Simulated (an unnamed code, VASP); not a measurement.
# In5Al3Sb3As5: results and run times by method

The system is an interface cell of composition In5Al3Sb3As5. A run at the HSE06 level (16 atoms, 4×4×1 k mesh) took 33 s in the unnamed code, on one NVIDIA H100 GPU and 4 threads of an AMD EPYC 7R13 (Zen 3).

Cell: 16 atoms, edges of 4.354, 4.354 and 24.189 Å, angles of 90°. Single point with forces, populations and analysis of states, computed with the unnamed code. Settings: plane waves to 420 eV with PAW; a 4×4×1 k mesh; no spin polarisation. HSE06 took 33 s on one NVIDIA H100 GPU and 4 threads of an AMD EPYC 7R13 (Zen 3). Result: gap 0.80 eV, largest force 0.040 eV/Å.

The cell is the same as above. Single point with forces, stress and fields on a grid, run with VASP 6.6.1. Settings: plane waves to 400 eV with PAW (Al, As, In_d, Sb); a 6×6×1 k mesh; no spin polarisation; PBEsol. Result: gap 0.12 eV, largest force 0.026 eV/Å.

The HSE06 run was launched with `dft run in.yaml --threads 4 --pin off --max-ram 42750MiB --runs-dir r --events-out ev --progress --plain --backend cuda --devices 0, --max-vram 37GiB`.

Each time is the wall time of a single run on a host shared with other jobs, which makes it rough. Other jobs may have used the GPU too. The times of the unnamed code are those of a development build of December 2026. Gaps lie between the cell's highest filled and lowest empty level on the k mesh. Results belong to these settings; their convergence is not shown here.
